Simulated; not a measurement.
# The cost of calculations on Nb2Si2

Nb2Si2 has 4 atoms, and is taken here as neutral and with spin multiplicity 1. A run at the RPA@PBE/def2-TZVP level (154 basis functions) needed 8.5 s, on 4 threads of an Arm Neoverse V2, building on an earlier run.

Neighbour distances: Nb–Nb 2.03 Å, Nb–Si 2.56 Å, Si–Si 2.20 Å. Single points, computed with an electronic-structure code. Settings: def2-TZVP (154 functions); no search from other starts; core potential; started from an earlier run. Each one ran with 4 threads of an Arm Neoverse V2.

| Method | Energy (hartree) | Correlation energy (hartree) | HOMO–LUMO gap (eV) | Wall time | Notes |
| --- | --- | --- | --- | --- | --- |
| PBE-D4 | −692.53537 | – | 0.30 | 1.6 s |  |
| B97M-V | −692.59855 | – | 0.64 | 7.5 s |  |
| r²SCAN-D4 | −692.74653 | – | 0.65 | 3.6 s |  |
| LC-ωPBE | −692.45461 | – | 5.39 | 5.0 s |  |
| r²SCAN0-D4 | −692.61812 | – | 1.98 | 9.5 s |  |
| ωB97X-V | −692.49392 | – | 5.08 | 22 s |  |
| PBE-QIDH | −692.15187 | – | – | 5.5 s | 10 frozen orbitals |
| MP2 | −691.36566 | −1.07236 | – | 9.5 s | 10 frozen orbitals |
| RPA@PBE | −691.71013 | −1.50836 | – | 8.5 s | 10 frozen orbitals |

No ratio to PBE-D4 is drawn for the higher levels, because of a start from an earlier run.

The RPA@PBE run was launched with `dft run in.yaml --threads 4 --pin off --events-out ev --progress --plain --max-ram 3916MiB`.

Times are wall-clock times, each measured once on a host shared with other jobs, which makes it rough. The program was a development build of December 2026, and later builds may differ in speed. Results belong to these settings; their convergence is not shown here.
